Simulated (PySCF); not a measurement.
# Timings for C6H4F2N: ωB97X and PBE0

C6H4F2N (SMILES N[C-]1C=CC(F)=C=C1F) has 13 atoms, and is taken here with a charge of −1 and with spin multiplicity 1. An NMR calculation at the PBE0/pcSseg-1 level (173 basis functions) needed 18 s in PySCF, on 1 thread of an Arm Neoverse V1.

Neighbour distances include: C–F 1.39 to 1.40 Å, C–N 1.41 Å, C–C 1.37 to 1.41 Å, N–H 1.01 Å. NMR calculation, computed with PySCF 2.14.0 (with in-house routines). Settings: pcSseg-1 (173 functions); density fitting. PBE0 took 18 s on 1 thread of an Arm Neoverse V1. Result: mean C shielding 41.4 ppm, mean H shielding 27.33 ppm, HOMO–LUMO gap 5.27 eV.

The geometry is the same as above. Single point, run with PySCF 2.14.0 (with in-house routines). Settings: ma-def2-TZVP (339 functions); density fitting. ωB97X-D3(BJ) took 33 s on 1 thread of an Arm Neoverse V1. Result: energy −485.79264 hartree, HOMO–LUMO gap 7.05 eV.

Times are wall-clock times, each measured once on a shared host, where other jobs can slow it. The results hold for the settings shown, and need not be converged.
